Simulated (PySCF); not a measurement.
# C6H10O at 2 levels of theory: results, times and hardware

C6H10O (SMILES O=CC1CCCC1) has 17 atoms, and is taken here as neutral and with spin multiplicity 1. An NMR calculation at the PBE0/pcSseg-1 level (169 basis functions) finished in 26 s in PySCF, on 1 thread of an Arm Neoverse V1. Every run below took under a minute.

Neighbour distances: C–O 1.20 Å, C–C 1.50 to 1.55 Å, C–H 1.09 to 1.11 Å. NMR calculations with field gradients and fields on a grid, computed with PySCF 2.14.0 (with in-house routines). Settings: pcSseg-1 (169 functions); density fitting. Each run used 1 thread of an Arm Neoverse V1.

| Method | Mean C shielding (ppm) | Mean H shielding (ppm) | HOMO–LUMO gap (eV) | Wall time |
| --- | --- | --- | --- | --- |
| BHandHLYP | 124.6 | 29.35 | 9.68 | 26 s |
| PBE0 | 124.4 | 29.08 | 6.84 | 26 s |

No ratio is drawn from the two times, since the runs differ in settings.

Each time is the wall time of a single run on a host shared with other jobs, which makes it rough. The results hold for the settings shown, and need not be converged.
